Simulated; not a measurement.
# How long does HSE06 take for Mo17AlHS36?

The system is a supercell of composition Mo17AlHS36 with a charge of −1 per cell. A run at the HSE06 level (55 atoms, 1×1×1 shifted k mesh) took 61 s, on one NVIDIA H100 GPU and 2 threads of an AMD EPYC 7R13 (Zen 3), building on an earlier run. Every run below took under five minutes.

Cell: 55 atoms, edges of 9.367, 9.367 and 12.083 Å, angles of 90°, 90° and 120°, 16.69 Å³ per atom. Single points with forces, computed with an electronic-structure code. Settings: a 1×1×1 shifted k mesh; spin-polarised; total moment held. Hardware for each run: one NVIDIA H100 GPU and 2 threads of an AMD EPYC 7R13 (Zen 3).

| Method | Basis | Gap (eV) | Largest force (eV/Å) | Net moment (μB) | Wall time | Notes |
| --- | --- | --- | --- | --- | --- | --- |
| PBE | PAW (an earlier set), 550 eV | 0.17 | 0.034 | 1.00 | 3.4 s |  |
| r²SCAN | PAW (an earlier set), 500 eV | 0.28 | 0.407 | 1.00 | 14 s |  |
| HSE06 | PAW (an earlier set), 420 eV | – | 0.647 | – | 61 s | started from an earlier run; also populations, field gradients and analysis of states |

No ratio to PBE is drawn for r²SCAN or HSE06, since the runs differ in settings. At one k point in this cell, the results of HSE06 may be off. A busy host probably lengthened the run of HSE06.

Times are wall-clock times, each measured once on a host shared with other jobs, which makes it rough. Other jobs may have used the GPU too. The times of the program are those of a development build of December 2026. With spin, its times can include a search for a lower state. Gaps lie between the cell's highest filled and lowest empty level on the k mesh. The 1×1×1 mesh is coarse, and a denser one would cost more. The results hold for the settings shown, and need not be converged.
